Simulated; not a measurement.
# Si2H6O at 2 levels of theory: results, times and hardware

Si2H6O has 9 atoms, and is taken here as neutral and with spin multiplicity 1. A geometry optimisation at the B3LYP/def2-SVP level (80 basis functions) needed 29 s, on 2 threads of an Intel Xeon 6975P-C (Granite Rapids).

Neighbour distances at the start: Si–Si 2.38 Å, Si–H 1.50 to 1.53 Å, O–H 0.97 to 0.99 Å. No bond of normal length joins Si2H4 and H2O, which come within 2.67 Å. Geometry optimisation, run with an electronic-structure code. Settings: cc-pVDZ (80 functions). r²SCANh-D4 took 21 s on 2 threads of an Intel Xeon 6975P-C (Granite Rapids). Result: energy −657.65606 hartree, dipole 3.57 D.

Neighbour distances at the start: Si–Si 2.42 Å, Si–H 1.49 to 1.53 Å, O–H 0.97 Å. No bond of normal length joins Si2H4 and H2O, which come within 2.73 Å. Geometry optimisation, computed with an electronic-structure code. Settings: def2-SVP (80 functions); unrestricted. B3LYP took 29 s on 2 threads of an Intel Xeon 6975P-C (Granite Rapids). Result: energy −657.55870 hartree, dipole 4.76 D.

The B3LYP/def2-SVP run was launched with `dft run input.yaml --threads 2 --pin off --max-ram 3072MiB --backend cpu --events-out ev --progress --plain --runs-dir out`.

Each time is the wall time of a single run on a host shared with other jobs, which makes it rough. The times of the program are those of a development build of December 2026. Unless noted, its times include a search for a lower state from other starts. Results belong to these settings; their convergence is not shown here.
